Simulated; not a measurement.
# C5H11BS: results and run times by method

C5H11BS (SMILES CB1CCC(S)C1) has 18 atoms, and is taken here as neutral and with spin multiplicity 1. A run at the CCSD(T)/def2-SVP level (157 basis functions) took 40 s, on 4 threads of an Arm Neoverse V1. Every run below took under a minute.

Neighbour distances include: C–S 1.84 Å, C–C 1.53 Å, B–C 1.56 to 1.58 Å, S–H 1.35 Å. Single points, run with an electronic-structure code. Hardware for each run: 4 threads of an Arm Neoverse V1.

| Method | Basis | Energy (hartree) | Correlation energy (hartree) | HOMO–LUMO gap (eV) | Dipole (D) | Wall time | Notes |
| --- | --- | --- | --- | --- | --- | --- | --- |
| PBE0 | def2-SVPD (235 functions) | −619.53004 | – | 6.32 | 1.81 | 8.1 s | also forces |
| MP2 | def2-TZVPP (382 functions) | −619.19763 | −1.13713 | – | – | 12 s | 11 frozen orbitals |
| CCSD(T) | def2-SVP (157 functions) | −618.72414 | −1.03644 | – | – | 40 s | 11 frozen orbitals |

No ratio to PBE0/def2-SVPD is drawn for MP2/def2-TZVPP or CCSD(T)/def2-SVP, since the runs differ in settings.

Another geometry was used too. Neighbour distances include: C–S 1.84 Å, C–C 1.53 to 1.54 Å, B–C 1.57 to 1.58 Å, S–H 1.33 Å. Single point, run with an electronic-structure code. Settings: def2-SVP (157 functions); no search from other starts. r²SCAN-D4 took 2.5 s on 4 threads of an Arm Neoverse V1. Result: energy −619.75556 hartree.

The CCSD(T)/def2-SVP run was launched with `dft run input.yaml --threads 4 --pin off --max-ram 7830MiB --events-out events.jsonl --progress --plain --runs-dir runs`.

Each time is the wall time of a single run on a host shared with other jobs, which makes it rough. The times of the program are those of a development build of December 2026. Unless noted, its times include a search for a lower state from other starts. Results belong to these settings; their convergence is not shown here.
